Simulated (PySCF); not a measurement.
C6H8Se: results and run times by method

C6H8Se (SMILES C[Se]C1C=CC=C1) has 15 atoms, and is taken here as neutral and with spin multiplicity 1. An NMR calculation at the PBE0/pcSseg-1 level (183 basis functions) needed 15 s in PySCF, on 1 thread of an AMD EPYC 9R45 (Zen 5). Every run below took under a minute.

Neighbour distances: C–Se 1.95 to 2.01 Å, C–C 1.34 to 1.48 Å, C–H 1.07 to 1.09 Å. NMR calculation, run with PySCF 2.14.0 (with in-house routines). Settings: pcSseg-1 (183 functions); density fitting; continuum solvent, tetrahydrofuran. PBE0 took 15 s on 1 thread of an AMD EPYC 9R45 (Zen 5). Result: mean C shielding 81.6 ppm, mean H shielding 27.21 ppm, HOMO–LUMO gap 4.85 eV.

Another geometry was used too. Neighbour distances: C–Se 1.96 to 2.00 Å, C–C 1.35 to 1.50 Å, C–H 1.09 to 1.10 Å. NMR calculation, run with PySCF 2.14.0 (with in-house routines). Settings: pcSseg-1 (183 functions); density fitting; continuum solvent, cyclohexane. CAM-B3LYP took 34 s on 1 thread of an Arm Neoverse V1. Result: mean C shielding 74.2 ppm, mean H shielding 27.04 ppm, HOMO–LUMO gap 7.24 eV.

Times are wall-clock times, each measured once on a shared host, where other jobs can slow it. The results hold for the settings shown, and need not be converged.
